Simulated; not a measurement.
# How long does PBE0 take for CH7B2NSi?

CH7B2NSi (SMILES CB1BN[SiH2]1) has 12 atoms, and is taken here as neutral and with spin multiplicity 1. A geometry optimisation at the PBE0/6-31G level (63 basis functions) took 98 s, on 1 thread of an Arm Neoverse V1. Every run below took under five minutes.

Neighbour distances at the start include: Si–N 1.81 Å, B–Si 1.90 Å, B–N 1.60 Å, B–C 1.54 Å. Geometry optimisation, computed with an electronic-structure code. Settings: 6-31G (63 functions). PBE0 took 98 s on 1 thread of an Arm Neoverse V1. Result: energy −435.87118 hartree, dipole 0.56 D.

Neighbour distances at the start include: Si–N 1.81 Å, B–Si 2.04 Å, B–N 1.42 Å, B–C 1.55 Å. Geometry optimisation, run with an electronic-structure code. Settings: def2-SVP (109 functions). r²SCAN-D4 took 61 s on 1 thread of an Arm Neoverse V2. Result: energy −435.94745 hartree, dipole 0.31 D.

The PBE0/6-31G run was launched with `dft run input.yaml --threads 1 --pin off --max-ram 2048MiB --backend cpu --events-out ev --progress --plain --runs-dir out`.

Each time is the wall time of a single run on a shared host, where other jobs can slow it. The program was a development build of December 2026, and later builds may differ in speed. Unless noted, its times include a search for a lower state from other starts. Results belong to these settings; their convergence is not shown here.
